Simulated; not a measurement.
# CHFINaSi: results and run times by method

CHFINaSi has 6 atoms, and is taken here as neutral and with spin multiplicity 1. A run at the r²SCAN-D4/def2-SVP level (92 basis functions) needed 4.2 s, on 1 thread of an Arm Neoverse V1.

Neighbour distances include: Si–I 2.71 Å, Na–I 3.08 Å, Na–Si 2.87 Å, Si–C 1.80 Å. Single points, run with an electronic-structure code. Each one ran with 1 thread of an Arm Neoverse V1.
- r²SCAN-D4 (def2-SVP, 92 functions; no search from other starts; core potential): 4.2 s; energy −887.77736 hartree
- HF (STO-3G, 56 functions): 0.93 s; energy −7432.16656 hartree

No ratio is drawn from the two times, since the runs differ in settings.

The r²SCAN-D4/def2-SVP run was launched with `dft run input.yaml --threads 1 --pin off --max-ram 2610MiB --events-out events.jsonl --progress --plain --runs-dir runs`.

Times are wall-clock times, each measured once on a host shared with other jobs, which makes it rough. The times of the program are those of a development build of December 2026. Unless noted, its times include a search for a lower state from other starts. Results belong to these settings; their convergence is not shown here.
